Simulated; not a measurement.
# The cost of calculations on In10Sb11H28

In10Sb11H28 has 49 atoms, and is taken here with a charge of +1 and with spin multiplicity 3, which need not be its ground state. A run at the PBE0-D4/def2-SVP level (686 basis functions) finished in 52 s, on one NVIDIA H100 GPU and 4 threads of an AMD EPYC 7R13 (Zen 3). Every run below took under a minute.

Neighbour distances: In–Sb 2.81 to 2.99 Å, Sb–H 1.71 to 1.72 Å, In–H 1.73 to 1.77 Å. Single points, computed with an electronic-structure code. Settings: def2-SVP (686 functions); unrestricted; no search from other starts; density fitting; core potential. Hardware for each run: one NVIDIA H100 GPU and 4 threads of an AMD EPYC 7R13 (Zen 3).
- PBE-D4 (started from an earlier run): 21 s; energy −4560.95664 hartree
- PBE0-D4: 52 s; energy −4561.11105 hartree

No ratio is drawn from the two times, since the runs differ in settings.

The PBE0-D4 run was launched with `dft run in.yaml --threads 4 --pin off --events-out ev --progress --plain --max-ram 66560MiB --backend cuda --devices 0, --max-vram 37GiB`.

Each time is the wall time of a single run on a host shared with other jobs, which makes it rough. Other jobs may have used the GPU too. The program was a development build of December 2026, and later builds may differ in speed. Results belong to these settings; their convergence is not shown here.
